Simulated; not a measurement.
# The cost of calculations on C33H36

C33H36 has 69 atoms, and is taken here with a charge of +1 and with spin multiplicity 2. A run at the PBE0-D4/def2-SVP level (642 basis functions) took 30 s, on one NVIDIA H100 GPU and 2 threads of an AMD EPYC 7R13 (Zen 3).

Neighbour distances: C–C 1.53 to 1.59 Å, C–H 1.11 Å. Single points, run with an electronic-structure code. Settings: def2-SVP (642 functions); unrestricted; no search from other starts; density fitting. Each one ran with one NVIDIA H100 GPU and 2 threads of an AMD EPYC 7R13 (Zen 3).

| Method | Energy (hartree) | Wall time | Notes |
| --- | --- | --- | --- |
| PBE-D4 | −1276.59465 | 11 s | started from an earlier run |
| PBE0-D4 | −1276.79097 | 30 s |  |

No ratio is drawn from the two times, since the runs differ in settings.

The PBE0-D4 run was launched with `dft run in.yaml --threads 2 --pin off --events-out ev --progress --plain --max-ram 20480MiB --backend cuda --devices 0, --max-vram 18GiB`.

Each time is the wall time of a single run on a shared host, where other jobs can slow it. Other jobs may have used the GPU too. The times of the program are those of a development build of December 2026. Results belong to these settings; their convergence is not shown here.
